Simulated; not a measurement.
# C2H8BrNSi2 at 3 levels of theory: results, times and hardware

C2H8BrNSi2 (SMILES C=N[SiH](Br)C[SiH3]) has 14 atoms, and is taken here as neutral and with spin multiplicity 1. A run at the CCSD(T)/def2-SVP level (150 basis functions) finished in 16 s, on 4 threads of an Intel Xeon Platinum 8488C (Sapphire Rapids). Every run below took under a minute.

Neighbour distances include: Si–Br 2.27 Å, Si–N 1.75 Å, Si–C 1.87 to 1.90 Å, C–N 1.27 Å. Single points, run with an electronic-structure code. Each run used 4 threads of an Intel Xeon Platinum 8488C (Sapphire Rapids).

| Method | Basis | Energy (hartree) | Correlation energy (hartree) | Wall time | Notes |
| --- | --- | --- | --- | --- | --- |
| MP2 | def2-TZVPP (337 functions) | −3286.32029 | −1.05734 | 7.8 s | 22 frozen orbitals |
| CCSD(T) | def2-SVP (150 functions) | −3285.54043 | −0.95484 | 16 s | 22 frozen orbitals |

No ratio is drawn from the two times, since the runs differ in settings.

Another geometry was used too. Neighbour distances include: Si–Br 2.22 Å, Si–N 1.72 Å, Si–C 1.88 to 1.91 Å, C–N 1.25 Å. Single point, computed with an electronic-structure code. Settings: def2-SVP (150 functions); no search from other starts. r²SCAN-D4 took 1.6 s on 4 threads of an Intel Xeon Platinum 8488C (Sapphire Rapids). Result: energy −3288.22895 hartree.

The CCSD(T)/def2-SVP run was launched with `dft run input.yaml --threads 4 --pin off --max-ram 7830MiB --events-out events.jsonl --progress --plain --runs-dir runs`.

Each time is the wall time of a single run on a shared host, where other jobs can slow it. The times of the program are those of a development build of December 2026. Unless noted, its times include a search for a lower state from other starts. Results belong to these settings; their convergence is not shown here.
